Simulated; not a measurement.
# GaSiHOCl: results and run times by method

GaSiHOCl has 5 atoms, and is taken here with a charge of +1 and with spin multiplicity 1. A run at the CCSD(T)/def2-TZVP level (159 basis functions) took 34 s, on 2 threads of an Intel Xeon Platinum 8259CL (Cascade Lake). Every run below took under a minute.

Neighbour distances: Ga–O 2.34 Å, Si–Cl 2.14 Å, Si–O 1.72 Å, O–H 0.97 Å. Single points, run with an electronic-structure code. Each run used 2 threads of an Intel Xeon Platinum 8259CL (Cascade Lake).
- PBE0 (def2-TZVPD, 192 functions; also forces): 9.6 s; energy −2749.66405 hartree, HOMO–LUMO gap 5.35 eV
- CCSD(T) (def2-TZVP, 159 functions; 20 frozen orbitals): 34 s; energy −2747.81071 hartree, correlation energy −0.75999 hartree

No ratio is drawn from the two times, since the runs differ in settings.

The CCSD(T)/def2-TZVP run was launched with `dft run input.yaml --threads 2 --pin off --max-ram 4350MiB --events-out events.jsonl --progress --plain --runs-dir runs`.

Each time is the wall time of a single run on a host shared with other jobs, which makes it rough. The program was a development build of December 2026, and later builds may differ in speed. Unless noted, its times include a search for a lower state from other starts. Results belong to these settings; their convergence is not shown here.
